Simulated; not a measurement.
# How long does r²SCAN take for Cu2SeF2?

The system is a crystal of composition Cu2SeF2. A run at the r²SCAN level (5 atoms, 8×8×6 k mesh) finished in 17 s, on 1 thread of an Intel Xeon Platinum 8488C (Sapphire Rapids). Every run below took under a minute.

Cell: 5 atoms, space group P4/mmm, edges of 3.726, 3.726 and 5.599 Å, angles of 90°, 15.54 Å³ per atom. Single points with forces and stress, run with an electronic-structure code. Settings: an 8×8×6 k mesh; no spin polarisation. Each one ran with 1 thread of an Intel Xeon Platinum 8488C (Sapphire Rapids).

| Method | Basis | Gap (eV) | Pressure (GPa) | Wall time | Notes |
| --- | --- | --- | --- | --- | --- |
| PBE | PAW, 420 eV | none | 0.0 | 51 s | also bands on a path, DOS, Bader charges, populations and fields on a grid |
| r²SCAN | PAW, 500 eV | none | −3.8 | 17 s |  |

No ratio is drawn from the two times, since the runs differ in settings.

The r²SCAN run was launched with `dft run input.yaml --threads 1 --pin off --max-ram 2560MiB --backend cpu --events-out ev --progress --plain --runs-dir out`.

Each time is the wall time of a single run on a shared host, where other jobs can slow it. The program was a development build of December 2026, and later builds may differ in speed. Results belong to these settings; their convergence is not shown here.
